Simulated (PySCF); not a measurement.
# What KT3 and PBE0 cost for C14H23N

C14H23N (SMILES CCCCN(CCCC)c1ccccc1) has 38 atoms, and is taken here as neutral and with spin multiplicity 1. An NMR calculation at the PBE0/pcSseg-2 level (862 basis functions) took 5.4 min in PySCF, on 2 threads of an Intel Xeon Platinum 8259CL (Cascade Lake). Every run below took under ten minutes.

Neighbour distances: C–N 1.38 to 1.44 Å, C–C 1.39 to 1.53 Å, C–H 1.09 to 1.10 Å. NMR calculations, run with PySCF 2.14.0 (with in-house routines). Settings: pcSseg-2 (862 functions); density fitting. Each run used 2 threads of an Intel Xeon Platinum 8259CL (Cascade Lake).

| Method | Mean C shielding (ppm) | Mean H shielding (ppm) | HOMO–LUMO gap (eV) | Wall time |
| --- | --- | --- | --- | --- |
| KT3 | 111.4 | 28.58 | 3.66 | 3.4 min |
| PBE0 | 109.7 | 28.44 | 5.40 | 5.4 min |

No cost ratio is given, since the runs differ in settings.

Each time is the wall time of a single run on a host shared with other jobs, which makes it rough. Results belong to these settings; their convergence is not shown here.
